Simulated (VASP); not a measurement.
# How long does r²SCAN take for EuSb?

The system is a periodic cell of composition EuSb. A run at the r²SCAN level (2 atoms, 5×5×5 shifted k mesh) needed 27 min in VASP, with 1 MPI rank on an Intel Xeon.

Cell: 2 atoms, edges of 4.517, 4.520 and 4.464 Å, angles of 60.3°, 59.8° and 59.4°, 32.11 Å³ per atom. Single points with forces, stress, populations and fields on a grid, run with VASP 6.6.1. Settings: a 5×5×5 shifted k mesh; spin-polarised. Hardware for each run: 1 MPI rank on an Intel Xeon.
- RPBE (plane waves to 600 eV with PAW (Eu, Sb)): 4.0 min; no gap, pressure 4.6 GPa, largest force 1.313 eV/Å, net moment 6.49 μB
- r²SCAN (plane waves to 800 eV with PAW (Eu, Sb)): 27 min; no gap, pressure 3.2 GPa, largest force 1.353 eV/Å, net moment 6.50 μB

No cost ratio is given, since the runs differ in settings. The forces show that the atoms are well away from equilibrium. The time of r²SCAN includes a first step with PBE, which took 7.8 min.

Each step of the r²SCAN run was launched with `mpirun -np 1 vasp_std > vasp.out`.

Each time is the wall time of a single run on a host shared with other jobs, which makes it rough. Results belong to these settings; their convergence is not shown here.
